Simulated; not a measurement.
# How long does PBE0 take for SiNH6O3F?

SiNH6O3F has 12 atoms, and is taken here as neutral and with spin multiplicity 1. A geometry optimisation at the PBE0-D4/cc-pVDZ level (118 basis functions) finished in 34 s, on 4 threads of an Arm Neoverse V1. Every run below took under a minute.

Neighbour distances at the start: Si–F 1.62 Å, Si–O 1.66 to 1.67 Å, O–H 0.96 to 0.97 Å, N–H 1.02 to 1.04 Å. No bond of normal length joins SiH3O3F and NH3, which come within 2.12 Å. Geometry optimisation, computed with an electronic-structure code. Settings: cc-pVDZ (118 functions). PBE0-D4 took 34 s on 4 threads of an Arm Neoverse V1. Result: energy −673.06461 hartree, dipole 4.10 D.

Neighbour distances at the start: Si–F 1.62 Å, Si–O 1.65 to 1.67 Å, O–H 0.97 to 1.01 Å, N–H 1.03 to 1.05 Å. No bond of normal length joins SiH3O3F and NH3, which come within 1.78 Å. Geometry optimisation, run with an electronic-structure code. Settings: def2-SVP (118 functions). revPBE-D4 took 29 s on 4 threads of an Arm Neoverse V1. Result: energy −673.03055 hartree, dipole 3.06 D.

The PBE0-D4/cc-pVDZ run was launched with `dft run input.yaml --threads 4 --pin off --max-ram 5120MiB --backend cpu --events-out ev --progress --plain --runs-dir out`.

Times are wall-clock times, each measured once on a host shared with other jobs, which makes it rough. The program was a development build of December 2026, and later builds may differ in speed. Unless noted, its times include a search for a lower state from other starts. Results belong to these settings; their convergence is not shown here.
